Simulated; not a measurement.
# CH3LiO2: results and run times by method

CH3LiO2 (SMILES [LiH-][O+]=CO) has 7 atoms, and is taken here as neutral and with spin multiplicity 1. A run at the r²SCAN-D4/def2-SVP level (66 basis functions) needed 1.4 s, on 1 thread of an Arm Neoverse V2.

Neighbour distances include: C–O 1.20 to 1.29 Å, Li–O 1.94 Å, O–H 1.00 Å, C–H 1.11 Å. Single points, computed with an electronic-structure code. Each one ran with 1 thread of an Arm Neoverse V2.

| Method | Basis | Energy (hartree) | Wall time | Notes |
| --- | --- | --- | --- | --- |
| r²SCAN-D4 | def2-SVP (66 functions) | −197.62777 | 1.4 s | no search from other starts |
| HF | STO-3G (23 functions) | −194.15087 | 0.10 s |  |

No ratio is drawn from the two times, since the runs differ in settings.

The r²SCAN-D4/def2-SVP run was launched with `dft run input.yaml --threads 1 --pin off --max-ram 2610MiB --events-out events.jsonl --progress --plain --runs-dir runs`.

Each time is the wall time of a single run on a host shared with other jobs, which makes it rough. The program was a development build of December 2026, and later builds may differ in speed. Unless noted, its times include a search for a lower state from other starts. The results hold for the settings shown, and need not be converged.
